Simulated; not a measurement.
# What HF and r²SCAN cost for InAlSbHO

InAlSbHO has 5 atoms, and is taken here as neutral and with spin multiplicity 1. A run at the r²SCAN-D4/def2-SVP level (89 basis functions) finished in 4.2 s, on 1 thread of an Arm Neoverse V1.

Neighbour distances: In–Sb 3.08 Å, In–Al 2.87 Å, Sb–O 2.02 Å, Al–O 1.66 Å. No bond of normal length joins InAlSbO and H, which come within 2.20 Å. Single points, run with an electronic-structure code. Hardware for each run: 1 thread of an Arm Neoverse V1.

| Method | Basis | Energy (hartree) | HOMO–LUMO gap (eV) | Wall time | Notes |
| --- | --- | --- | --- | --- | --- |
| r²SCAN-D4 | def2-SVP (89 functions) | −748.59794 | 0.40 | 4.2 s | no search from other starts; core potential |
| HF | STO-3G (69 functions) | −12247.51611 | – | 5.7 s |  |

No cost ratio is given, since the runs differ in settings.

The r²SCAN-D4/def2-SVP run was launched with `dft run input.yaml --threads 1 --pin off --max-ram 2610MiB --events-out events.jsonl --progress --plain --runs-dir runs`.

Times are wall-clock times, each measured once on a host shared with other jobs, which makes it rough. The times of the program are those of a development build of December 2026. Unless noted, its times include a search for a lower state from other starts. Results belong to these settings; their convergence is not shown here.
